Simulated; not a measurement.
# C2H4ILi: results and run times by method

C2H4ILi (SMILES [Li][CH2]CI) has 8 atoms, and is taken here as neutral and with spin multiplicity 1. A run at the CCSD(T)/def2-TZVP level (150 basis functions) finished in 37 s, on 2 threads of an Arm Neoverse V2.

Neighbour distances: C–I 2.34 Å, C–C 1.45 Å, Li–C 1.96 Å, C–H 1.08 to 1.09 Å. Single points, computed with an electronic-structure code. Each one ran with 2 threads of an Arm Neoverse V2.
- r²SCAN-D4 (def2-SVP, 83 functions; no search from other starts; core potential): 1.4 s; energy −383.81350 hartree
- HF (STO-3G, 46 functions): 0.26 s; energy −6935.10745 hartree

No ratio is drawn from the two times, since the runs differ in settings.

Another geometry was used too. Neighbour distances: C–I 2.44 Å, C–C 1.45 Å, Li–C 2.02 Å, C–H 1.10 to 1.11 Å. Single point, run with an electronic-structure code. Settings: def2-TZVP (150 functions); core potential. CCSD(T) (6 frozen orbitals) took 37 s on 2 threads of an Arm Neoverse V2. Result: energy −383.07648 hartree, correlation energy −0.90905 hartree.

The CCSD(T)/def2-TZVP run was launched with `dft run input.yaml --threads 2 --pin off --max-ram 4350MiB --events-out events.jsonl --progress --plain --runs-dir runs`.

Times are wall-clock times, each measured once on a host shared with other jobs, which makes it rough. The times of the program are those of a development build of December 2026. Unless noted, its times include a search for a lower state from other starts. The results hold for the settings shown, and need not be converged.
